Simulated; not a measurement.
The cost of calculations on SiTe4

SiTe4 has 5 atoms, and is taken here as neutral and with spin multiplicity 5, which need not be its ground state. A run at the CCSD(T)/def2-SVP level (122 basis functions) needed 2.7 min, on 4 threads of an Arm Neoverse V1, building on an earlier run.

Neighbour distances: Te–Te 2.67 to 3.40 Å, Si–Te 2.45 to 2.65 Å. Single points, run with an electronic-structure code. Settings: unrestricted; no search from other starts; core potential; started from an earlier run. Hardware for each run: 4 threads of an Arm Neoverse V1.

Method     Basis                      Energy (hartree)  Correlation energy (hartree)  Wall time  Notes
PBE-D4     def2-TZVP (237 functions)  −1361.52956       –                             8.0 s
r²SCAN-D4  def2-TZVP (237 functions)  −1362.07411       –                             21 s
HF         def2-TZVP (237 functions)  −1357.01956       –                             19 s
PBE0-D4    def2-TZVP (237 functions)  −1361.60772       –                             29 s
PBE-QIDH   def2-TZVP (237 functions)  −1360.83555       –                             38 s       21 frozen orbitals
MP2        def2-TZVP (237 functions)  −1358.90508       −1.88552                      25 s       21 frozen orbitals
CCSD(T)    def2-SVP (122 functions)   −1357.44899       −0.57341                      2.7 min    21 frozen orbitals

No ratio to PBE-D4/def2-TZVP is drawn for the higher levels, because of different settings or a start from an earlier run.

The CCSD(T)/def2-SVP run was launched with:
    dft run in.yaml --threads 4 --pin off --events-out ev --progress --plain --max-ram 4787MiB

Times are wall-clock times, each measured once on a host shared with other jobs, which makes it rough. The program was a development build of December 2026, and later builds may differ in speed. Results belong to these settings; their convergence is not shown here.
